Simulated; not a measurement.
# What r²SCAN and CCSD(T) cost for SiH3S3F

SiH3S3F (SMILES F[SiH](S)SS) has 8 atoms, and is taken here as neutral and with spin multiplicity 1. A run at the CCSD(T)/def2-SVP level (101 basis functions) needed 6.3 s, on 2 threads of an Arm Neoverse V1. Every run below took under ten seconds.

Neighbour distances include: S–S 2.10 Å, Si–S 2.13 Å, Si–F 1.62 Å, S–H 1.35 Å. Single points, computed with an electronic-structure code. Hardware for each run: 2 threads of an Arm Neoverse V1.

| Method | Basis | Energy (hartree) | Correlation energy (hartree) | Wall time | Notes |
| --- | --- | --- | --- | --- | --- |
| MP2 | def2-TZVPP (241 functions) | −1583.82970 | −0.89420 | 8.1 s | 21 frozen orbitals |
| CCSD(T) | def2-SVP (101 functions) | −1583.01432 | −0.74042 | 6.3 s | 21 frozen orbitals |

No cost ratio is given, since the runs differ in settings.

Another geometry was used too. Neighbour distances include: S–S 2.05 Å, Si–S 2.12 to 2.16 Å, Si–F 1.60 Å, S–H 1.33 to 1.34 Å. Single point, computed with an electronic-structure code. Settings: def2-SVP (101 functions); no search from other starts. r²SCAN-D4 took 2.4 s on 2 threads of an Arm Neoverse V1. Result: energy −1585.13789 hartree, HOMO–LUMO gap 4.38 eV.

The CCSD(T)/def2-SVP run was launched with `dft run input.yaml --threads 2 --pin off --max-ram 5220MiB --events-out events.jsonl --progress --plain --runs-dir runs`.

Each time is the wall time of a single run on a shared host, where other jobs can slow it. The times of the program are those of a development build of December 2026. Unless noted, its times include a search for a lower state from other starts. Results belong to these settings; their convergence is not shown here.
